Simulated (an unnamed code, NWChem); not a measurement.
# SnBrF3 at 13 levels of theory: results, times and hardware

SnBrF3 (SMILES [F][Sn]([F])([F])[Br]) has 5 atoms, and is taken here as neutral and with spin multiplicity 1. A run at the CCSD(T)/def2-TZVPP level (191 basis functions) finished in 2.6 min in the unnamed code, on 4 threads of an Arm Neoverse V1.

Neighbour distances: Sn–Br 2.41 Å, Sn–F 1.88 Å. Single points, computed with the unnamed code. Settings: core potential. Each run used 4 threads of an Arm Neoverse V1.

| Method | Basis | Energy (hartree) | Correlation energy (hartree) | HOMO–LUMO gap (eV) | Dipole (D) | Wall time | Notes |
| --- | --- | --- | --- | --- | --- | --- | --- |
| LDA | def2-TZVPP (191 functions) | −3082.47575 | – | 3.98 | – | 1.0 s |  |
| revPBE-D4 | def2-TZVPP (191 functions) | −3087.99292 | – | 4.26 | – | 1.6 s |  |
| B97M-V | def2-TZVPP (191 functions) | −3087.69707 | – | 4.86 | – | 6.5 s |  |
| r²SCAN-D4 | def2-TZVPP (191 functions) | −3088.21345 | – | 4.75 | 2.06 | 4.2 s | also forces |
| HSE06-D4 | def2-TZVPP (191 functions) | −3087.68025 | – | 5.72 | – | 3.2 s |  |
| PBE0-D4 | def2-TZVPP (191 functions) | −3087.68909 | – | 6.50 | – | 2.8 s |  |
| ωB97X-V | def2-TZVPP (191 functions) | −3087.90821 | – | 11.10 | – | 6.0 s |  |
| B2PLYP | def2-TZVPP (191 functions) | −3087.51994 | – | – | – | 4.5 s | 16 frozen orbitals |
| MP2 | def2-QZVPP (342 functions) | −3086.37059 | −1.93951 | – | – | 13 s | 16 frozen orbitals |
| RPA@PBE | def2-TZVPP (191 functions) | −3086.20509 | −1.93182 | – | – | 4.7 s | 16 frozen orbitals |
| CCSD(T) | def2-TZVPP (191 functions) | −3085.72688 | −1.36491 | – | – | 2.6 min | 16 frozen orbitals |

With matching settings and hardware, B2PLYP/def2-TZVPP took about 4.5 times as long as LDA/def2-TZVPP, RPA@PBE/def2-TZVPP about 4.7 times and CCSD(T)/def2-TZVPP about 150 times. No ratio to LDA/def2-TZVPP is drawn for r²SCAN-D4/def2-TZVPP or MP2/def2-QZVPP, since the runs differ in settings.

The geometry is the same as above. Single points with forces, computed with NWChem 7.3.0. Settings: def2-TZVP (191 functions); core potential. Each run used 1 thread of an Intel Xeon Platinum 8488C (Sapphire Rapids).

| Method | Energy (hartree) | HOMO–LUMO gap (eV) | Dipole (D) |
| --- | --- | --- | --- |
| r²SCAN | −3088.21240 | 4.75 | 2.06 |
| B3LYP | −3088.35896 | 5.87 | 2.20 |

The CCSD(T)/def2-TZVPP run was launched with `dft run in.yaml --threads 4 --pin off --events-out ev --progress --plain --max-ram 10444MiB`.

Each time is the wall time of a single run on a host shared with other jobs, which makes it rough. The times of the unnamed code are those of a development build of December 2026. Unless noted, its times include a search for a lower state from other starts. Results belong to these settings; their convergence is not shown here.
